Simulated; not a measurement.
How long does r²SCAN take for Ga6As3P3?

The system is an interface cell of composition Ga6As3P3. A relaxation of the atoms and part of the cell at the r²SCAN level (12 atoms, 9×9×2 k mesh) finished in 3.1 min, on 2 threads of an AMD EPYC 9R45 (Zen 5).

Starting cell: 12 atoms, edges of 4.007, 4.007 and 23.619 Å, angles of 120.6°, 59.4° and 120°. Relaxation of the atoms and part of the cell, computed with an electronic-structure code. Further output: populations and fields on a grid. Settings: plane waves to 500 eV with PAW; a 9×9×2 k mesh; no spin polarisation. r²SCAN took 3.1 min on 2 threads of an AMD EPYC 9R45 (Zen 5). Result: gap 1.10 eV.

Another structure of this composition, at the start: 12 atoms, edges of 3.893, 3.893 and 23.849 Å, angles of 119.3°, 60.7° and 120°. Relaxation of the atoms and part of the cell, computed with an electronic-structure code. Further output: populations and fields on a grid. Settings: plane waves to 420 eV with PAW; a 9×9×2 k mesh; no spin polarisation. PBE took 14 min on 1 thread of an Intel Xeon at 2.5 GHz (Skylake/Cascade Lake). Result: gap 0.76 eV.

The r²SCAN run was launched with:
    dft run input.yaml --threads 2 --pin off --max-ram 5120MiB --backend cpu --events-out ev --progress --plain --runs-dir out

Each time is the wall time of a single run on a host shared with other jobs, which makes it rough. The program was a development build of December 2026, and later builds may differ in speed. Gaps lie between the cell's highest filled and lowest empty level on the k mesh. Results belong to these settings; their convergence is not shown here.
